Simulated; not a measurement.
# NHSOF at 4 levels of theory: results, times and hardware

NHSOF (SMILES N=S([O-])F) has 5 atoms, and is taken here with a charge of −1 and with spin multiplicity 1. A run at the CCSD(T)/def2-SVPD level (101 basis functions) took 31 s, on 1 thread of an AMD EPYC (Zen 3). Every run below took under a minute.

Neighbour distances: S–F 1.88 Å, S–O 1.52 Å, N–S 1.57 Å, N–H 1.03 Å. Single points, computed with an electronic-structure code. Hardware for each run: 1 thread of an AMD EPYC (Zen 3).

| Method | Basis | Energy (hartree) | Correlation energy (hartree) | HOMO–LUMO gap (eV) | Wall time | Notes |
| --- | --- | --- | --- | --- | --- | --- |
| PBE0 | def2-TZVPD (172 functions) | −628.39068 | – | 6.26 | 13 s | also forces |
| MP2 | def2-TZVPPD (185 functions) | −627.87516 | −0.92342 | – | 14 s | 8 frozen orbitals |
| CCSD(T) | def2-SVPD (101 functions) | −627.30755 | −0.78743 | – | 31 s | 8 frozen orbitals |

No ratio to PBE0/def2-TZVPD is drawn for MP2/def2-TZVPPD or CCSD(T)/def2-SVPD, since the runs differ in settings.

Another geometry was used too. Neighbour distances: S–F 1.92 Å, S–O 1.48 Å, N–S 1.55 Å, N–H 1.01 Å. Single point, computed with an electronic-structure code. Settings: def2-SVPD (101 functions); no search from other starts. r²SCAN-D4 took 3.6 s on 1 thread of an AMD EPYC (Zen 3). Result: energy −628.21411 hartree.

The CCSD(T)/def2-SVPD run was launched with `dft run input.yaml --threads 1 --pin off --max-ram 2610MiB --events-out events.jsonl --progress --plain --runs-dir runs`.

Each time is the wall time of a single run on a shared host, where other jobs can slow it. The times of the program are those of a development build of December 2026. Unless noted, its times include a search for a lower state from other starts. The results hold for the settings shown, and need not be converged.
